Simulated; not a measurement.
Li7 at 3 levels of theory: results, times and hardware

Li7 has 7 atoms, and is taken here with a charge of +1 and with spin multiplicity 3, which need not be its ground state. A run at the PBE0/def2-TZVP level (98 basis functions) needed 3.9 s, on 4 threads of an Arm Neoverse V1.

Neighbour distances: Li–Li 2.87 to 3.04 Å. Single points, computed with an electronic-structure code. Settings: def2-TZVP (98 functions); unrestricted; no search from other starts. Hardware for each run: 4 threads of an Arm Neoverse V1.

Method  Energy (hartree)  Wall time  Notes
PBE     −52.28230         2.9 s      started from an earlier run
r²SCAN  −52.40371         8.0 s      started from an earlier run
PBE0    −52.31031         3.9 s

No ratio to PBE is drawn for r²SCAN or PBE0, because of different settings or a start from an earlier run.

The PBE0 run was launched with:
    dft run in.yaml --threads 4 --pin off --events-out ev --progress --plain --max-ram 3916MiB

Times are wall-clock times, each measured once on a shared host, where other jobs can slow it. The program was a development build of December 2026, and later builds may differ in speed. Results belong to these settings; their convergence is not shown here.
